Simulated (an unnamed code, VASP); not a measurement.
The cost of calculations on TiCo2Al

The system is a crystal of composition TiCo2Al. A relaxation of cell and atoms at the r²SCAN level (4 atoms, 14×14×14 k mesh) needed 3.1 min in the unnamed code, on 1 thread of an Intel Xeon Platinum 8488C (Sapphire Rapids).

Starting cell: 4 atoms, space group Fm-3m, edges of 4.124 Å, angles of 60°, 12.40 Å³ per atom. Relaxation of cell and atoms, computed with the unnamed code. Further output: populations. Settings: plane waves to 500 eV with PAW; a 14×14×14 k mesh; spin-polarised. r²SCAN took 3.1 min on 1 thread of an Intel Xeon Platinum 8488C (Sapphire Rapids). Result: relaxed volume 12.19 Å³/atom, no gap, net moment 1.00 μB.

The cell is the same as at the start above. Single point with populations and fields on a grid, run with VASP 6.6.1. Settings: plane waves to 600 eV with PAW (Al, Co, Ti_sv); a 6×6×6 k mesh; spin-polarised; PBE. Result: no gap, pressure −0.3 GPa, net moment 1.00 μB.

The r²SCAN run was launched with:
    dft run input.yaml --threads 1 --pin off --max-ram 2560MiB --backend cpu --events-out ev --progress --plain --runs-dir out

Times are wall-clock times, each measured once on a shared host, where other jobs can slow it. The times of the unnamed code are those of a development build of December 2026. With spin, its times can include a search for a lower state. Some runs may not have reached the lowest state. Results belong to these settings; their convergence is not shown here.
